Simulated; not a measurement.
# Timings for C3H11GeN: revPBE and B97

C3H11GeN has 16 atoms, and is taken here with a charge of +1 and with spin multiplicity 2. A run at the B97/STO-3G level (49 basis functions) needed 4.3 s, on 4 threads of an Arm Neoverse V1. Every run below took under ten seconds.

Neighbour distances: Ge–N 1.85 Å, Ge–C 1.95 to 1.96 Å, N–H 1.01 Å, C–H 1.09 Å. Single point with forces, run with an electronic-structure code. Settings: STO-3G (49 functions); unrestricted; density fitting. B97 took 4.3 s on 4 threads of an Arm Neoverse V1. Result: energy −2226.30159 hartree.

Another geometry was used too. Neighbour distances: Ge–N 1.94 Å, Ge–C 2.05 to 2.06 Å, N–H 1.06 Å, C–H 1.15 Å. The geometry need not be a minimum. Single point with forces, computed with an electronic-structure code. Settings: STO-3G (49 functions); unrestricted. revPBE took 2.3 s on 4 threads of an Arm Neoverse V1. Result: energy −2226.19052 hartree.

The B97 run was launched with `dft run in.yaml --threads 4 --pin off --events-out ev --progress --plain --max-ram 11315MiB`.

Each time is the wall time of a single run on a host shared with other jobs, which makes it rough. The times of the program are those of a development build of December 2026. Unless noted, its times include a search for a lower state from other starts. The results hold for the settings shown, and need not be converged.
